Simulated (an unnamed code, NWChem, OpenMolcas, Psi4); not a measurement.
# How long does BCCD(T) take for CBr2Cl2?

CBr2Cl2 has 5 atoms, and is taken here with a charge of +1 and with spin multiplicity 2. A run at the BCCD(T)/3-21G level (81 basis functions) took 4.5 min in the unnamed code, on 1 thread of an Arm Neoverse V1.

Neighbour distances: C–Br 1.94 Å, C–Cl 1.76 Å. Single points, computed with Psi4 1.11. Settings: 6-31G* (114 functions); unrestricted.

| Method | Energy (hartree) | Correlation energy (hartree) | Hardware | Notes |
| --- | --- | --- | --- | --- |
| SVWN5 | −6095.36402 | – | 1 thread, Intel Xeon at 2.7 GHz | also forces |
| HF | −6100.55221 | – | 1 thread, Intel Xeon Platinum 8375C (Ice Lake) |  |
| BHLYP | −6105.66114 | – | 1 thread, Intel Xeon Platinum 8259CL (Cascade Lake) |  |
| M06-2X | −6105.70855 | – | 1 thread, Intel Xeon Platinum 8259CL (Cascade Lake) |  |
| ωB97X | −6105.75248 | – | 1 thread, Intel Xeon Platinum 8259CL (Cascade Lake) |  |
| DSD-PBEP86 | −6103.23000 | – | 1 thread, Intel Xeon Platinum 8488C (Sapphire Rapids) | 29 frozen orbitals; density fitting for correlation |
| MP2 | −6101.47828 | −0.92607 | 1 thread, Intel Xeon Platinum 8375C (Ice Lake) | 29 frozen orbitals |
| MP3 | −6101.48316 | −0.93096 | 1 thread, Intel Xeon Platinum 8488C (Sapphire Rapids) | 29 frozen orbitals |

No ratio to SVWN5 is drawn for the higher levels, since the runs differ in hardware and settings.

The geometry is the same as above. Single points, run with the unnamed code. Settings: unrestricted. Each run used 1 thread of an Arm Neoverse V1.

| Method | Basis | Energy (hartree) | Correlation energy (hartree) | Wall time | Notes |
| --- | --- | --- | --- | --- | --- |
| B3LYP | 6-31G* (123 functions) | −6105.84176 | – | 1.8 min |  |
| BCCD(T) | 3-21G (81 functions) | −6072.21152 | −0.30518 | 4.5 min | 29 frozen orbitals; density fitting; also forces |

No ratio is drawn from the two times, since the runs differ in settings.

The geometry is the same as above. Single points, computed with OpenMolcas 26.06. Settings: 6-31G* (114 functions); unrestricted. Hardware for each run: 1 thread of an Arm Neoverse V1.

| Method | Energy (hartree) |
| --- | --- |
| PBE | −6104.56917 |
| r²SCAN | −6105.62564 |
| HF | −6100.58971 |
| PBE0 | −6104.80113 |

The geometry is the same as above. Single points, computed with NWChem 7.3.0. Settings: 6-31G* (114 functions); unrestricted. Each one ran with 1 thread of an Intel Xeon 6975P-C (Granite Rapids).

| Method | Energy (hartree) | Notes |
| --- | --- | --- |
| PBE | −6104.56453 |  |
| ωB97X | −6105.75231 |  |
| B2PLYP | −6104.60359 | 29 frozen orbitals |

The BCCD(T)/3-21G run was launched with `dft run in.yaml --threads 1 --pin off --max-ram 2610MiB --events-out events.jsonl --progress --plain --runs-dir runs`.

Times are wall-clock times, each measured once on a shared host, where other jobs can slow it. The unnamed code was a development build of December 2026, and later builds may differ in speed. Unless noted, its times include a search for a lower state from other starts. Results belong to these settings; their convergence is not shown here.
